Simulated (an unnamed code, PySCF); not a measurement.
# What r²SCAN and CCSD(T) cost for C3H2FO

C3H2FO (SMILES [CH2+]C(F)=C=O) has 7 atoms, and is taken here with a charge of +1 and with spin multiplicity 1. A run at the CCSD(T)/def2-SVP level (80 basis functions) took 11 s in the unnamed code, on 1 thread of an Intel Xeon at 2.5 GHz (Skylake/Cascade Lake).

Neighbour distances: C–F 1.32 Å, C–O 1.14 Å, C–C 1.36 to 1.43 Å, C–H 1.10 Å. Single points, run with the unnamed code. Hardware for each run: 1 thread of an Intel Xeon at 2.5 GHz (Skylake/Cascade Lake).

| Method | Basis | Energy (hartree) | Correlation energy (hartree) | Wall time | Notes |
| --- | --- | --- | --- | --- | --- |
| MP2 | def2-TZVPP (183 functions) | −289.75385 | −0.91337 | 11 s | 5 frozen orbitals |
| CCSD(T) | def2-SVP (80 functions) | −289.27111 | −0.78388 | 11 s | 5 frozen orbitals |

No ratio is drawn from the two times, since the runs differ in settings.

Another geometry was used too. Neighbour distances: C–F 1.30 Å, C–O 1.12 Å, C–C 1.34 to 1.43 Å, C–H 1.10 Å. Single point, computed with PySCF 2.14.0 (with in-house routines). Settings: def2-TZVP (167 functions); density fitting; ωB97X-D3(BJ) on 1 thread of an Arm Neoverse N1. Result: energy −290.39509 hartree, HOMO–LUMO gap 10.43 eV.

Another geometry was used too. Neighbour distances: C–F 1.32 Å, C–O 1.11 Å, C–C 1.35 to 1.40 Å, C–H 1.08 to 1.09 Å. Single point, computed with the unnamed code. Settings: def2-SVP (80 functions); no search from other starts. r²SCAN-D4 took 3.0 s on 1 thread of an Intel Xeon at 2.5 GHz (Skylake/Cascade Lake). Result: energy −289.84366 hartree.

The CCSD(T)/def2-SVP run was launched with `dft run input.yaml --threads 1 --pin off --max-ram 2610MiB --events-out events.jsonl --progress --plain --runs-dir runs`.

Each time is the wall time of a single run on a host shared with other jobs, which makes it rough. The times of the unnamed code are those of a development build of December 2026. Unless noted, its times include a search for a lower state from other starts. The results hold for the settings shown, and need not be converged.
